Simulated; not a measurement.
# The cost of calculations on C4H4O3S

C4H4O3S (SMILES Cc1oc(=O)sc1O) has 12 atoms, and is taken here as neutral and with spin multiplicity 3, which need not be its ground state. A run at the PBE0/def2-SVPD level (208 basis functions) took 15 s, on 4 threads of an Arm Neoverse V1.

Neighbour distances include: C–S 1.78 to 1.81 Å, C–O 1.19 to 1.38 Å, C–C 1.35 to 1.49 Å, O–H 0.97 Å. Single point, computed with an electronic-structure code. Settings: def2-SVPD (208 functions); unrestricted. PBE0 took 15 s on 4 threads of an Arm Neoverse V1. Result: energy −777.61691 hartree.

Another geometry was used too. Neighbour distances include: C–S 1.76 to 1.80 Å, C–O 1.19 to 1.38 Å, C–C 1.34 to 1.49 Å, O–H 0.96 Å. Single point, run with an electronic-structure code. Settings: def2-SVP (136 functions); unrestricted; no search from other starts. r²SCAN-D4 took 6.0 s on 4 threads of an Arm Neoverse V1. Result: energy −777.91270 hartree.

The PBE0/def2-SVPD run was launched with `dft run input.yaml --threads 4 --pin off --max-ram 7830MiB --events-out events.jsonl --progress --plain --runs-dir runs`.

Each time is the wall time of a single run on a host shared with other jobs, which makes it rough. The program was a development build of December 2026, and later builds may differ in speed. Unless noted, its times include a search for a lower state from other starts. Results belong to these settings; their convergence is not shown here.
